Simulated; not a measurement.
# Timings for C2H3BFN: BLYP, CCSD(T) and more

C2H3BFN has 8 atoms, and is taken here as neutral and with spin multiplicity 1. A run at the CCSD(T)/def2-TZVPP level (197 basis functions) finished in 64 s, on 2 threads of an Arm Neoverse V2. Every run below took under five minutes.

Neighbour distances include: B–F 1.31 Å, C–N 1.29 Å, B–N 1.47 Å, C–C 1.51 Å. Single points, run with an electronic-structure code. Hardware for each run: 2 threads of an Arm Neoverse V2.

| Method | Basis | Energy (hartree) | Correlation energy (hartree) | HOMO–LUMO gap (eV) | Dipole (D) | Wall time | Notes |
| --- | --- | --- | --- | --- | --- | --- | --- |
| BLYP-D4 | def2-TZVPP (197 functions) | −257.53606 | – | 3.76 | – | 1.8 s |  |
| revPBE-D4 | def2-TZVPP (197 functions) | −257.52998 | – | 3.76 | – | 1.8 s |  |
| B97M-V | def2-TZVPP (197 functions) | −257.56366 | – | 4.54 | – | 7.5 s |  |
| r²SCAN-D4 | def2-TZVPP (197 functions) | −257.45708 | – | 4.27 | 2.83 | 4.1 s | also forces |
| HSE06-D4 | def2-TZVPP (197 functions) | −257.29619 | – | 5.58 | – | 2.4 s |  |
| PBE0-D4 | def2-TZVPP (197 functions) | −257.30928 | – | 6.38 | – | 2.3 s |  |
| r²SCANh-D4 | def2-TZVPP (197 functions) | −257.44486 | – | 5.26 | – | 3.6 s |  |
| PBE-QIDH | def2-TZVPP (197 functions) | −257.26744 | – | – | – | 4.5 s | 5 frozen orbitals |
| MP2 | def2-QZVPP (375 functions) | −257.11695 | −0.91207 | – | – | 14 s | 5 frozen orbitals |
| RPA@PBE | def2-TZVPP (197 functions) | −257.47567 | −1.33343 | – | – | 4.2 s | 5 frozen orbitals |
| CCSD(T) | def2-TZVPP (197 functions) | −257.09808 | −0.90463 | – | – | 64 s | 5 frozen orbitals |

With matching settings and hardware, PBE-QIDH/def2-TZVPP took about 2.5 times as long as BLYP-D4/def2-TZVPP, RPA@PBE/def2-TZVPP about 2.4 times and CCSD(T)/def2-TZVPP about 36 times. No ratio to BLYP-D4/def2-TZVPP is drawn for r²SCAN-D4/def2-TZVPP or MP2/def2-QZVPP, since the runs differ in settings.

The CCSD(T)/def2-TZVPP run was launched with `dft run in.yaml --threads 2 --pin off --events-out ev --progress --plain --max-ram 4352MiB`.

Each time is the wall time of a single run on a shared host, where other jobs can slow it. The times of the program are those of a development build of December 2026. Unless noted, its times include a search for a lower state from other starts. Results belong to these settings; their convergence is not shown here.
